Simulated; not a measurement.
# How long does B2PLYP take for MgH12O6?

MgH12O6 has 19 atoms, and is taken here with a charge of +2 and with spin multiplicity 1. A run at the B2PLYP/def2-TZVPP level finished in 23 s, on 8 threads of an Intel Xeon at 2.5 GHz (Skylake/Cascade Lake). Every run below took under a minute.

Neighbour distances: Mg–O 2.08 Å, O–H 0.96 Å. Single points, run with an electronic-structure code. Settings: def2-TZVPP. Each one ran with 8 threads of an Intel Xeon at 2.5 GHz (Skylake/Cascade Lake).

| Method | Energy (hartree) | Wall time | Notes |
| --- | --- | --- | --- |
| LDA | −654.25403 | 5.3 s |  |
| PBE-D4 | −657.90924 | 8.2 s |  |
| r²SCAN-D4 | −658.28153 | 11 s |  |
| B3LYP-D4 | −658.57387 | 9.9 s |  |
| PBE0-D4 | −657.94007 | 9.2 s |  |
| ωB97M-V | −658.35697 | 21 s |  |
| B2PLYP | −658.16975 | 23 s | 7 frozen orbitals |

On like hardware and at like settings, r²SCAN-D4 took about 1.4 times as long as PBE-D4, ωB97M-V about 2.5 times and B2PLYP about 2.9 times.

The B2PLYP run was launched with `dft run input.yaml --threads 8 --pin off --max-ram 22528MiB --backend cpu --events-out ev --progress --plain --runs-dir out`.

Each time is the wall time of a single run on a shared host, where other jobs can slow it. The program was a development build of December 2026, and later builds may differ in speed. Unless noted, its times include a search for a lower state from other starts. Results belong to these settings; their convergence is not shown here.
